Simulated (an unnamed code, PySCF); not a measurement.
What PBE and CCSD(T) cost for C4H8O

C4H8O (SMILES C=C(C)CO) has 13 atoms, and is taken here as neutral and with spin multiplicity 1. A run at the CCSD(T)/def2-TZVPP level (267 basis functions) finished in 3.6 min in the unnamed code, on 4 threads of an Arm Neoverse V1.

Neighbour distances: C–O 1.42 Å, C–C 1.33 to 1.50 Å, O–H 0.96 Å, C–H 1.08 to 1.10 Å. Single points, computed with the unnamed code. Each one ran with 4 threads of an Arm Neoverse V1.

Method     Basis                       Energy (hartree)  Correlation energy (hartree)  HOMO–LUMO gap (eV)  Dipole (D)  Wall time  Notes
PBE-D4     def2-TZVPP (267 functions)  −232.23811        –                             5.33                1.10        2.7 s      also forces
r²SCAN-D4  def2-TZVPP (267 functions)  −232.39435        –                             5.83                1.13        4.9 s      also forces
PBE0-D4    def2-TZVPP (267 functions)  −232.26094        –                             7.57                –           2.7 s
ωB97M-V    def2-TZVPP (267 functions)  −232.42083        –                             11.85               1.23        11 s       also forces
ωB97X-V    def2-TZVPP (267 functions)  −232.45861        –                             12.13               –           7.5 s
B2PLYP     def2-TZVPP (267 functions)  −232.33149        –                             –                   –           6.0 s      5 frozen orbitals
MP2        def2-QZVPP (525 functions)  −232.04675        −0.97759                      –                   –           31 s       5 frozen orbitals
CCSD(T)    def2-TZVPP (267 functions)  −232.05387        −0.99549                      –                   –           3.6 min    5 frozen orbitals

With matching settings and hardware, r²SCAN-D4/def2-TZVPP took about 1.8 times as long as PBE-D4/def2-TZVPP, and ωB97M-V/def2-TZVPP about 4.1 times. No ratio to PBE-D4/def2-TZVPP is drawn for the other higher levels, since the runs differ in settings.

Another geometry was used too. Neighbour distances: C–O 1.41 Å, C–C 1.32 to 1.51 Å, O–H 0.96 Å, C–H 1.08 to 1.10 Å. NMR calculations, run with PySCF 2.14.0 (with in-house routines). Settings: density fitting. Hardware for each run: 1 thread of an Arm Neoverse N1.

Method    Basis                      Mean C shielding (ppm)  Mean H shielding (ppm)  HOMO–LUMO gap (eV)
KT2       pcSseg-1 (125 functions)   97.5                    28.58                   5.48
mPW1PW91  def2-TZVP (203 functions)  96.1                    28.92                   7.65

The CCSD(T)/def2-TZVPP run was launched with:
    dft run in.yaml --threads 4 --pin off --events-out ev --progress --plain --max-ram 10444MiB

Each time is the wall time of a single run on a host shared with other jobs, which makes it rough. The times of the unnamed code are those of a development build of December 2026. Unless noted, its times include a search for a lower state from other starts. The results hold for the settings shown, and need not be converged.
